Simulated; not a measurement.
# What r²SCAN and CCSD(T) cost for C6H5NO2

C6H5NO2 (SMILES C#Cc1cnc(OC)o1) has 14 atoms, and is taken here as neutral and with spin multiplicity 1. A run at the CCSD(T)/def2-SVP level (151 basis functions) took 2.1 min, on 2 threads of an Intel Xeon at 2.5 GHz (Skylake/Cascade Lake). Every run below took under five minutes.

Neighbour distances: C–O 1.31 to 1.42 Å, C–N 1.30 to 1.37 Å, C–C 1.21 to 1.41 Å, C–H 1.07 to 1.10 Å. Single points, computed with an electronic-structure code. Hardware for each run: 2 threads of an Intel Xeon at 2.5 GHz (Skylake/Cascade Lake).
- MP2 (def2-TZVPP, 349 functions; 9 frozen orbitals): 49 s; energy −435.95619 hartree, correlation energy −1.58553 hartree
- CCSD(T) (def2-SVP, 151 functions; 9 frozen orbitals): 2.1 min; energy −435.24696 hartree, correlation energy −1.37824 hartree

No ratio is drawn from the two times, since the runs differ in settings.

Another geometry was used too. Neighbour distances: C–O 1.32 to 1.42 Å, C–N 1.30 to 1.36 Å, C–C 1.20 to 1.40 Å, C–H 1.05 to 1.09 Å. Single point, run with an electronic-structure code. Settings: def2-SVP (151 functions); no search from other starts. r²SCAN-D4 took 5.7 s on 2 threads of an Intel Xeon at 2.5 GHz (Skylake/Cascade Lake). Result: energy −436.18529 hartree, HOMO–LUMO gap 4.09 eV.

The CCSD(T)/def2-SVP run was launched with `dft run input.yaml --threads 2 --pin off --max-ram 5220MiB --events-out events.jsonl --progress --plain --runs-dir runs`.

Times are wall-clock times, each measured once on a shared host, where other jobs can slow it. The program was a development build of December 2026, and later builds may differ in speed. Unless noted, its times include a search for a lower state from other starts. Results belong to these settings; their convergence is not shown here.
